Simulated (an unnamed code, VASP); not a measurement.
# What r²SCAN cost for PtPb3S4

The system is a crystal of composition PtPb3S4. A relaxation of cell and atoms at the r²SCAN+rVV10 level (8 atoms, 4×4×4 k mesh) took 1.9 h in VASP, with 1 MPI rank on an Intel Xeon.

Starting cell: 8 atoms, space group P-43m, edges of 6.578 Å, angles of 90°, 35.58 Å³ per atom. Relaxation of cell and atoms, run with VASP 6.6.1. Settings: plane waves to 550 eV with PAW (Pb_d, Pt, S); a 4×4×4 k mesh; no spin polarisation. r²SCAN+rVV10 took 1.9 h with 1 MPI rank on an Intel Xeon. Result: relaxed volume 34.61 Å³/atom, no gap.

The time of r²SCAN+rVV10 includes a first relaxation with PBE, which took 16 min.

Starting cell: 8 atoms, space group P-43m, edges of 6.154 Å, angles of 90°, 29.13 Å³ per atom. Relaxation of cell and atoms, computed with the unnamed code. Further output: fields on a grid. Settings: plane waves to 420 eV with PAW; a 4×4×4 k mesh; no spin polarisation. PBEsol result: relaxed volume 35.58 Å³/atom, no gap.

Each step of the r²SCAN+rVV10 run was launched with `mpirun -np 1 vasp_std > vasp.out`.

Times are wall-clock times, each measured once on a host shared with other jobs, which makes it rough. The unnamed code was a development build of December 2026. The results hold for the settings shown, and need not be converged.
